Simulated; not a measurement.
# The cost of calculations on CH2AlFSe

CH2AlFSe has 6 atoms, and is taken here with a charge of −1 and with spin multiplicity 2. A run at the r²SCAN0/def2-mTZVP level (102 basis functions) needed 6.5 s, on 2 threads of an Arm Neoverse V2. Every run below took under ten seconds.

Neighbour distances include: Al–Se 2.60 Å, C–Se 1.79 Å, Al–C 1.97 Å, C–F 1.30 Å. Single points, run with an electronic-structure code. Settings: unrestricted. Hardware for each run: 2 threads of an Arm Neoverse V2.

| Method | Basis | Energy (hartree) | Wall time | Notes |
| --- | --- | --- | --- | --- |
| r²SCAN0 | def2-mTZVP (102 functions) | −2783.05011 | 6.5 s |  |
| r²SCANh | cc-pVDZ (83 functions) | −2782.98140 | 6.5 s | also forces |

No cost ratio is given, since the runs differ in settings.

The r²SCAN0/def2-mTZVP run was launched with `dft run in.yaml --threads 2 --pin off --events-out ev --progress --plain --max-ram 4352MiB`.

Each time is the wall time of a single run on a host shared with other jobs, which makes it rough. The times of the program are those of a development build of December 2026. Unless noted, its times include a search for a lower state from other starts. Results belong to these settings; their convergence is not shown here.
